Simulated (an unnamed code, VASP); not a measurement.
# WS2 at 4 levels of theory: results, times and hardware

The system is a crystal of composition WS2. A run at the HSE06 level (3 atoms, 4×4×4 k mesh) needed 50 min in VASP, with 1 MPI rank on an Intel Xeon.

Cell: 3 atoms, space group R-3m, edges of 6.361 Å, angles of 29.1°, 17.96 Å³ per atom. Single points with forces and stress, run with VASP 6.6.1. Settings: no spin polarisation.

| Method | Basis | k mesh | Gap (eV) | Pressure (GPa) | Largest force (eV/Å) | Wall time | Hardware | Notes |
| --- | --- | --- | --- | --- | --- | --- | --- | --- |
| PBE | PAW (S, W_sv), 500 eV | 5×5×5 | none | 3.1 | 0.091 | 61 s | 1 MPI rank, Intel Xeon | also fields on a grid |
| r²SCAN | PAW (S, W_sv), 550 eV | 8×8×8 | none | 1.4 | 0.041 | 12 min | 1 MPI rank, AMD EPYC (Zen 5) |  |
| HSE06 | PAW (S, W_sv), 400 eV | 4×4×4 | none | −0.8 | 0.486 | 50 min | 1 MPI rank, Intel Xeon |  |

No ratio to PBE is drawn for r²SCAN or HSE06, since the runs differ in hardware or settings. The times of r²SCAN and HSE06 include a first step with PBE, which took 3.1 min and 23 s.

The cell is the same as above. Single points with forces and stress, computed with the unnamed code. Settings: no spin polarisation.

| Method | Basis | k mesh | Gap (eV) | Pressure (GPa) | Largest force (eV/Å) | Notes |
| --- | --- | --- | --- | --- | --- | --- |
| PBE | PAW, 420 eV | 6×6×6 | none | 3.1 | 0.164 |  |
| r²SCAN | PAW, 500 eV | 10×10×10 | none | 1.3 | 0.078 | also bands on a path and fields on a grid |
| HSE06 | PAW, 420 eV | 6×6×6 | none | −1.2 | 0.313 |  |

No ratio to PBE is drawn for r²SCAN or HSE06, since the runs differ in hardware or settings.

Starting cell: 3 atoms, space group R-3m, edges of 6.394 Å, angles of 28.6°, 17.67 Å³ per atom. Relaxation of cell and atoms, run with VASP 6.6.1. Settings: plane waves to 550 eV with PAW (S, W_sv); an 8×8×8 k mesh; no spin polarisation. r²SCAN+rVV10 took 1.7 h with 1 MPI rank on an Intel Xeon (Emerald Rapids). Result: relaxed volume 18.02 Å³/atom, no gap.

The time of r²SCAN+rVV10 includes a first relaxation with PBE, which took 50 min.

Each step of the HSE06 (VASP) run was launched with `mpirun -np 1 vasp_std > vasp.out`.

Each time is the wall time of a single run on a host shared with other jobs, which makes it rough. The unnamed code was a development build of December 2026. The 4×4×4 and 5×5×5 meshes are coarse, and a denser one would cost more. The results hold for the settings shown, and need not be converged.
